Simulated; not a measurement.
What LDA and r²SCAN cost for PoTe

The system is a crystal of composition PoTe. A run at the r²SCAN level (4 atoms, 8×8×4 k mesh) finished in 47 s, on 2 threads of an Arm Neoverse V1. Every run below took under a minute.

Cell: 4 atoms, space group P4_2/mmc, edges of 4.525, 4.525 and 8.529 Å, angles of 90°, 43.66 Å³ per atom. Single points with forces, stress and populations, run with an electronic-structure code. Settings: plane waves to 600 eV with PAW; an 8×8×4 k mesh; no spin polarisation. Each run used 2 threads of an Arm Neoverse V1.

Method  Gap (eV)  Pressure (GPa)  Wall time  Notes
LDA     none      −2.5            20 s
PBEsol  none      −1.7            20 s
r²SCAN  none      −0.7            47 s       also fields on a grid

No ratio to LDA is drawn for r²SCAN, since the runs differ in settings.

The r²SCAN run was launched with:
    dft run input.yaml --threads 2 --pin off --max-ram 3072MiB --backend cpu --events-out ev --progress --plain --runs-dir out

Times are wall-clock times, each measured once on a host shared with other jobs, which makes it rough. The times of the program are those of a development build of December 2026. Results belong to these settings; their convergence is not shown here.
